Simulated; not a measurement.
# The cost of calculations on C2H8As2

C2H8As2 (SMILES CC[AsH][AsH2]) has 12 atoms, and is taken here as neutral and with spin multiplicity 1. A run at the r²SCAN-D4/def2-SVP level (132 basis functions) took 8.5 s, on 2 threads of an AMD EPYC (Zen 3).

Neighbour distances include: As–As 2.40 Å, C–As 2.00 Å, C–C 1.52 Å, As–H 1.51 to 1.52 Å. Single points, computed with an electronic-structure code. Each one ran with 2 threads of an AMD EPYC (Zen 3).

| Method | Basis | Energy (hartree) | Wall time | Notes |
| --- | --- | --- | --- | --- |
| r²SCAN-D4 | def2-SVP (132 functions) | −4552.10983 | 8.5 s | no search from other starts |
| HF | STO-3G (54 functions) | −4498.07003 | 1.6 s |  |

No cost ratio is given, since the runs differ in settings.

The r²SCAN-D4/def2-SVP run was launched with `dft run input.yaml --threads 2 --pin off --max-ram 4350MiB --events-out events.jsonl --progress --plain --runs-dir runs`.

Each time is the wall time of a single run on a shared host, where other jobs can slow it. The program was a development build of December 2026, and later builds may differ in speed. Unless noted, its times include a search for a lower state from other starts. Results belong to these settings; their convergence is not shown here.
